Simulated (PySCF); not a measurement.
# C3H12GaNO at 2 levels of theory: results, times and hardware

C3H12GaNO (SMILES CC(C)[O][GaH2-][NH3+]) has 18 atoms, and is taken here as neutral and with spin multiplicity 1. An NMR calculation at the PBE0/pcSseg-1 level (186 basis functions) needed 37 s in PySCF, on 1 thread of an AMD EPYC 7R43 (Zen 3).

Neighbour distances include: Ga–O 1.84 Å, Ga–N 2.15 Å, C–O 1.40 Å, C–C 1.52 to 1.53 Å. NMR calculation, computed with PySCF 2.14.0 (with in-house routines). Settings: pcSseg-1 (186 functions); density fitting. PBE0 took 37 s on 1 thread of an AMD EPYC 7R43 (Zen 3). Result: mean C shielding 142.2 ppm, mean H shielding 29.18 ppm, HOMO–LUMO gap 7.04 eV.

The geometry is the same as above. Single point, run with PySCF 2.14.0 (with in-house routines). Settings: ma-def2-SVP (186 functions); density fitting. ωB97X-D3(BJ) took 23 s on 1 thread of an AMD EPYC 7R43 (Zen 3). Result: energy −2176.06978 hartree, HOMO–LUMO gap 9.99 eV, dipole 4.62 D.

Times are wall-clock times, each measured once on a shared host, where other jobs can slow it. Results belong to these settings; their convergence is not shown here.
